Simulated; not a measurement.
# C2H7FInO at 2 levels of theory: results, times and hardware

C2H7FInO has 12 atoms, and is taken here with a charge of +1 and with spin multiplicity 1. A run at the r²SCAN-D4/def2-SVP level (117 basis functions) took 1.9 s, on 2 threads of an Intel Xeon Platinum 8259CL (Cascade Lake).

Neighbour distances include: In–C 2.67 Å, C–O 1.45 to 1.52 Å, C–C 1.47 Å, F–H 0.94 Å. No bond of normal length joins C2H4InO, HF, H and H, which come within 0.81 Å. Single points, computed with an electronic-structure code. Each one ran with 2 threads of an Intel Xeon Platinum 8259CL (Cascade Lake).
- r²SCAN-D4 (def2-SVP, 117 functions; no search from other starts; core potential): 1.9 s; energy −444.99127 hartree, HOMO–LUMO gap 3.51 eV
- HF (STO-3G, 54 functions): 0.72 s; energy −5933.27836 hartree

No cost ratio is given, since the runs differ in settings.

The r²SCAN-D4/def2-SVP run was launched with `dft run input.yaml --threads 2 --pin off --max-ram 4350MiB --events-out events.jsonl --progress --plain --runs-dir runs`.

Each time is the wall time of a single run on a host shared with other jobs, which makes it rough. The program was a development build of December 2026, and later builds may differ in speed. Unless noted, its times include a search for a lower state from other starts. Results belong to these settings; their convergence is not shown here.
